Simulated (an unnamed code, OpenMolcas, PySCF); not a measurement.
# What PBE and CCSD(T) cost for C2H5GeN

C2H5GeN has 9 atoms, and is taken here as neutral and with spin multiplicity 1. A run at the CCSD(T)/def2-SVP level (99 basis functions) took 24 s in the unnamed code, on 1 thread of an AMD EPYC 9R45 (Zen 5).

Neighbour distances include: Ge–N 1.91 Å, Ge–C 1.98 to 2.30 Å, C–N 1.28 Å, C–C 1.51 Å. Single points, run with the unnamed code. Settings: def2-SVP (99 functions). Hardware for each run: 1 thread of an AMD EPYC 9R45 (Zen 5).

| Method | Energy (hartree) | Correlation energy (hartree) | HOMO–LUMO gap (eV) | Wall time | Notes |
| --- | --- | --- | --- | --- | --- |
| PBE | −2210.07455 | – | 4.15 | 3.6 s |  |
| SVWN5 | −2206.23184 | – | 4.05 | 2.5 s |  |
| r²SCAN | −2210.47444 | – | 4.64 | 6.0 s |  |
| HF | −2208.04368 | – | 13.73 | 1.9 s |  |
| B3LYP | −2210.60612 | – | 6.26 | 4.5 s |  |
| PBE0 | −2210.14181 | – | 6.75 | 4.5 s |  |
| ωB97M-V | −2210.38335 | – | 11.22 | 30 s |  |
| B2PLYP | −2210.03680 | – | – | 6.9 s | 12 frozen orbitals |
| MP2 | −2208.70245 | −0.65877 | – | 2.3 s | 12 frozen orbitals |
| RPA@PBE | −2209.02913 | −1.03208 | – | 8.4 s | 12 frozen orbitals |
| CCSD(T) | −2208.75470 | −0.71102 | – | 24 s | 12 frozen orbitals |

With matching settings and hardware, B2PLYP took about 1.9 times as long as PBE, MP2 about 0.63 times and RPA@PBE about 2.3 times. A ratio under one can come from fewer iterations or a quieter host. No ratio to PBE is drawn for CCSD(T), since the runs differ in settings. MP2 gives 93 % of the correlation energy of CCSD(T).

The geometry is the same as above. Single points, computed with PySCF 2.14.0.

| Method | Basis | Energy (hartree) | Correlation energy (hartree) | HOMO–LUMO gap (eV) | Dipole (D) | Hardware | Notes |
| --- | --- | --- | --- | --- | --- | --- | --- |
| PBE | def2-SVP (99 functions) | −2210.07455 | – | 4.15 | 2.31 | 1 thread, Intel Xeon Platinum 8259CL (Cascade Lake) |  |
| r²SCAN | def2-SVP (99 functions) | −2210.47443 | – | 4.64 | 2.43 | 1 thread, Intel Xeon Platinum 8259CL (Cascade Lake) |  |
| HF | def2-SVP (99 functions) | −2208.04368 | – | 13.73 | 2.71 | 1 thread, Intel Xeon at 2.5 GHz (Skylake/Cascade Lake) | also forces |
| PBE0 | def2-SVP (99 functions) | −2210.14181 | – | 6.75 | 2.44 | 1 thread, Intel Xeon Platinum 8259CL (Cascade Lake) |  |
| B2PLYP | def2-SVP (99 functions) | −2210.03680 | – | – | – | 1 thread, Intel Xeon Platinum 8259CL (Cascade Lake) | 12 frozen orbitals |
| MP2 | 6-31G (64 functions) | −2208.49117 | −0.50123 | – | – | 1 thread, Intel Xeon at 2.5 GHz (Skylake/Cascade Lake) | 12 frozen orbitals; also forces |
| CCSD(T) | def2-SVP (99 functions) | −2208.75470 | −0.71102 | – | – | 1 thread, Intel Xeon Platinum 8259CL (Cascade Lake) | 12 frozen orbitals |

The geometry is the same as above. Single points, computed with OpenMolcas 26.06. Settings: def2-SVP (99 functions). Hardware for each run: 1 thread of an AMD EPYC 7R43 (Zen 3).

| Method | Energy (hartree) | Correlation energy (hartree) | HOMO–LUMO gap (eV) | Dipole (D) | Notes |
| --- | --- | --- | --- | --- | --- |
| PBE | −2210.07454 | – | 4.15 | 2.31 | also forces |
| r²SCAN | −2210.47432 | – | 4.64 | 2.43 | also forces |
| HF | −2208.04368 | – | 13.73 | 2.71 | also forces |
| PBE0 | −2210.14181 | – | 6.75 | 2.44 | also forces |
| B2PLYP | −2210.03680 | – | – | – | 12 frozen orbitals |
| MP2 | −2208.70245 | −0.65877 | – | – | 12 frozen orbitals |
| CCSD(T) | −2208.75470 | −0.71102 | – | – | 12 frozen orbitals; Cholesky decomposition |

The CCSD(T)/def2-SVP (unnamed code) run was launched with `dft run molecule.yaml --threads 1 --pin off --max-ram 3480MiB --events-out events.jsonl --progress --plain --runs-dir runs`.

Times are wall-clock times, each measured once on a host shared with other jobs, which makes it rough. The times of the unnamed code are those of a development build of December 2026. Unless noted, its times include a search for a lower state from other starts. Results belong to these settings; their convergence is not shown here.
